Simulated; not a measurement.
B2H2F4: results and run times by method

B2H2F4 has 8 atoms, and is taken here as neutral and with spin multiplicity 1. A run at the CCSD(T)/def2-TZVPP level (214 basis functions) took 3.8 min, on 4 threads of an Arm Neoverse V2, building on an earlier run.

Neighbour distances: B–F 1.33 Å, B–B 1.80 Å, B–H 1.36 Å. Single points, computed with an electronic-structure code. Settings: no search from other starts. Each run used 4 threads of an Arm Neoverse V2.

Method     Basis                       Energy (hartree)  Correlation energy (hartree)  HOMO–LUMO gap (eV)  Wall time  Notes
PBE-D4     def2-TZVP (198 functions)   −450.22655        –                             7.81                1.4 s      started from an earlier run; also forces
revPBE-D4  def2-TZVP (198 functions)   −450.53767        –                             7.84                1.1 s      started from an earlier run
r²SCAN-D4  def2-TZVP (198 functions)   −450.49307        –                             8.73                2.3 s      started from an earlier run
HF         STO-3G (32 functions)       −442.18294        –                             18.98               0.10 s
B3LYP-D4   def2-TZVP (198 functions)   −450.69936        –                             9.75                1.6 s      started from an earlier run
BHLYP-D4   def2-TZVP (198 functions)   −450.52120        –                             12.56               1.6 s      started from an earlier run
PBE0-D4    def2-TZVP (198 functions)   −450.23664        –                             10.29               1.6 s      started from an earlier run
PBE-QIDH   def2-TZVP (198 functions)   −450.18093        –                             –                   3.1 s      6 frozen orbitals; started from an earlier run
MP2        def2-TZVP (198 functions)   −449.90125        −1.21023                      –                   1.6 s      6 frozen orbitals; started from an earlier run
RPA@PBE    def2-TZVP (198 functions)   −450.45156        −1.83564                      –                   3.2 s      6 frozen orbitals; started from an earlier run
CCSD(T)    def2-TZVPP (214 functions)  −449.95691        −1.26535                      –                   3.8 min    6 frozen orbitals; started from an earlier run

No ratio to PBE-D4/def2-TZVP is drawn for the higher levels, since the runs differ in settings.

The CCSD(T)/def2-TZVPP run was launched with:
    dft run in.yaml --threads 4 --pin off --events-out ev --progress --plain --max-ram 3916MiB

Times are wall-clock times, each measured once on a shared host, where other jobs can slow it. The times of the program are those of a development build of December 2026. Results belong to these settings; their convergence is not shown here.
